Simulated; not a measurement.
# Timings for C6H16FeN6S2: PBE, RPA@PBE and more

C6H16FeN6S2 has 31 atoms, and is taken here with a charge of +1 and with spin multiplicity 2. A run at the RPA@PBE/def2-SVP level (315 basis functions) needed 14 s, on one NVIDIA H100 GPU and 2 threads of an AMD EPYC 7R13 (Zen 3), building on an earlier run. Every run below took under a minute.

Neighbour distances include: Fe–N 1.85 to 2.04 Å, C–S 1.59 Å, C–N 1.20 to 1.49 Å, C–C 1.52 Å. Single points, computed with an electronic-structure code. Settings: unrestricted; no search from other starts; started from an earlier run. Each run used one NVIDIA H100 GPU and 2 threads of an AMD EPYC 7R13 (Zen 3).

| Method | Basis | Energy (hartree) | Correlation energy (hartree) | Wall time | Notes |
| --- | --- | --- | --- | --- | --- |
| PBE-D4 | def2-TZVP (587 functions) | −2625.83613 | – | 12 s | density fitting |
| revPBE-D4 | def2-TZVP (587 functions) | −2626.75825 | – | 11 s | density fitting |
| B97M-V | def2-TZVP (587 functions) | −2626.52282 | – | 22 s | density fitting |
| r²SCAN-D4 | def2-TZVP (587 functions) | −2626.68462 | – | 12 s | density fitting |
| BHLYP-D4 | def2-TZVP (587 functions) | −2626.64301 | – | 17 s | density fitting |
| PBE0-D4 | def2-TZVP (587 functions) | −2625.89167 | – | 17 s | density fitting |
| MP2 | def2-SVP (315 functions) | −2622.14178 | −2.45570 | 9.1 s | 27 frozen orbitals |
| RPA@PBE | def2-SVP (315 functions) | −2623.41187 | −4.02277 | 14 s | 27 frozen orbitals |

No ratio to PBE-D4/def2-TZVP is drawn for the higher levels, because of different settings or a start from an earlier run. ⟨S²⟩ of the unrestricted determinant reaches 0.98, against 0.75 for a pure spin state.

The RPA@PBE/def2-SVP run was launched with `dft run in.yaml --threads 2 --pin off --events-out ev --progress --plain --max-ram 32768MiB --backend cuda --devices 0, --max-vram 18GiB`.

Each time is the wall time of a single run on a shared host, where other jobs can slow it. Other jobs may have used the GPU too. The times of the program are those of a development build of December 2026. The results hold for the settings shown, and need not be converged.
